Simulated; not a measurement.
# How long does CCSDT(Q) take for CHBSi?

CHBSi has 4 atoms, and is taken here with a charge of +1 and with spin multiplicity 2. A run at the CCSDT(Q)/cc-pVTZ level (108 basis functions) needed 60 s, on one NVIDIA H100 GPU and 2 threads of an AMD EPYC 7R13 (Zen 3). Every run below took under five minutes.

Neighbour distances: Si–C 1.73 Å, B–Si 1.81 Å, B–C 1.41 Å, Si–H 1.49 Å. Single points, computed with an electronic-structure code.

| Method | Basis | Energy (hartree) | Correlation energy (hartree) | Wall time | Hardware | Notes |
| --- | --- | --- | --- | --- | --- | --- |
| PBE | cc-pVTZ (108 functions) | −352.31438 | – | 8.5 s | 1 × NVIDIA H100 + 2 threads, AMD EPYC 7R13 (Zen 3) | unrestricted |
| r²SCAN | cc-pVTZ (108 functions) | −352.48633 | – | 11 s | 1 × NVIDIA H100 + 2 threads, AMD EPYC 7R13 (Zen 3) | unrestricted |
| HF | cc-pVTZ (108 functions) | −351.60336 | – | 1.9 s | 1 thread, AMD EPYC 7R13 (Zen 3) | unrestricted |
| B3LYP | cc-pVTZ (108 functions) | −352.56932 | – | 11 s | 1 × NVIDIA H100 + 2 threads, AMD EPYC 7R13 (Zen 3) | unrestricted |
| HSE06 | cc-pVTZ (108 functions) | −352.33108 | – | 14 s | 1 × NVIDIA H100 + 2 threads, AMD EPYC 7R13 (Zen 3) | unrestricted |
| PBE0 | cc-pVTZ (108 functions) | −352.34112 | – | 8.5 s | 1 × NVIDIA H100 + 2 threads, AMD EPYC 7R13 (Zen 3) | unrestricted |
| B2PLYP | cc-pVTZ (108 functions) | −352.37045 | – | 11 s | 1 × NVIDIA H100 + 2 threads, AMD EPYC 7R13 (Zen 3) | 7 frozen orbitals; unrestricted |
| MP2 | cc-pVDZ (51 functions) | −351.81684 | −0.25819 | 0.81 s | 1 thread, Intel Xeon 6975P-C (Granite Rapids) | 7 frozen orbitals; restricted open-shell |
| RPA@PBE | cc-pVTZ (108 functions) | −352.11157 | −0.54815 | 12 s | 1 × NVIDIA H100 + 2 threads, AMD EPYC 7R13 (Zen 3) | 7 frozen orbitals; unrestricted |
| MRCISD+Q(9,9) | cc-pVDZ (51 functions) | −351.86452 | – | 12 s | 1 thread, Intel Xeon 6975P-C (Granite Rapids) | frozen core; restricted open-shell |
| CCSD(T) | cc-pVTZ (108 functions) | −351.94625 | −0.34288 | 16 s | 1 × NVIDIA H100 + 2 threads, AMD EPYC 7R13 (Zen 3) | 7 frozen orbitals; unrestricted |
| CCSD(T) | def2-QZVPP (214 functions) | −351.97391 | −0.35980 | 39 s | 4 threads, Arm Neoverse V2 | 7 frozen orbitals; unrestricted |
| CCSDT(Q) | cc-pVTZ (108 functions) | −351.95041 | −0.34704 | 60 s | 1 × NVIDIA H100 + 2 threads, AMD EPYC 7R13 (Zen 3) | 7 frozen orbitals; unrestricted |

No ratio to PBE/cc-pVTZ is drawn for the higher levels, because of different hardware or settings or searches for a lower state. ⟨S²⟩ of the unrestricted determinant reaches 1.00, against 0.75 for a pure spin state. CCSDT(Q)/cc-pVTZ lies 4.16 millihartree below CCSD(T)/cc-pVTZ. The T1 diagnostic reaches 0.060, so coupled cluster is less dependable here than usual.

The CCSDT(Q)/cc-pVTZ run was launched with `dft run in.yaml --threads 2 --pin off --events-out ev --progress --plain --max-ram 24576MiB --backend cuda --devices 0, --max-vram 18GiB`.

Each time is the wall time of a single run on a host shared with other jobs, which makes it rough. Other jobs may have used the GPU too. The program was a development build of December 2026, and later builds may differ in speed. Unless noted, its times include a search for a lower state from other starts. The results hold for the settings shown, and need not be converged.
